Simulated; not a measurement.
Timings for CdF2: PBE, CCSD(T) and more

CdF2 has 3 atoms, and is taken here with a charge of −1 and with spin multiplicity 2. A run at the CCSD(T)/def2-TZVPPD level (136 basis functions) took 36 s, on 4 threads of an Arm Neoverse V1, building on an earlier run. Every run below took under a minute.

Neighbour distances: Cd–F 2.14 Å. Single points, run with an electronic-structure code. Settings: unrestricted; no search from other starts. Hardware for each run: 4 threads of an Arm Neoverse V1.

Method      Basis                        Energy (hartree)  Correlation energy (hartree)  Wall time  Notes
PBE-D4      def2-TZVPD (120 functions)   −367.44866        –                             1.2 s      core potential; started from an earlier run; also forces
r²SCAN-D4   def2-TZVPD (120 functions)   −367.60322        –                             2.8 s      core potential; started from an earlier run
HF          STO-3G (37 functions)        −5607.41265       –                             0.20 s
B3LYP-D4    def2-TZVPD (120 functions)   −367.69122        –                             1.5 s      core potential; started from an earlier run
HSE06-D4    def2-TZVPD (120 functions)   −367.41654        –                             1.4 s      core potential; started from an earlier run
r²SCAN0-D4  def2-TZVPD (120 functions)   −367.53254        –                             3.1 s      core potential; started from an earlier run
B2PLYP      def2-TZVPD (120 functions)   −367.38295        –                             2.2 s      2 frozen orbitals; core potential; started from an earlier run
MP2         def2-TZVPD (120 functions)   −366.92609        −1.03122                      0.95 s     2 frozen orbitals; core potential; started from an earlier run
RPA@PBE     def2-TZVPD (120 functions)   −367.27881        −1.45000                      2.0 s      2 frozen orbitals; core potential; started from an earlier run
CCSD(T)     def2-TZVPPD (136 functions)  −367.13015        −1.23405                      36 s       2 frozen orbitals; core potential; started from an earlier run

No ratio to PBE-D4/def2-TZVPD is drawn for the higher levels, since the runs differ in settings. The highest filled level lies above zero in at least one run, where the extra charge is then held only by the finite basis.

The CCSD(T)/def2-TZVPPD run was launched with:
    dft run in.yaml --threads 4 --pin off --events-out ev --progress --plain --max-ram 3916MiB

Each time is the wall time of a single run on a shared host, where other jobs can slow it. The program was a development build of December 2026, and later builds may differ in speed. Results belong to these settings; their convergence is not shown here.
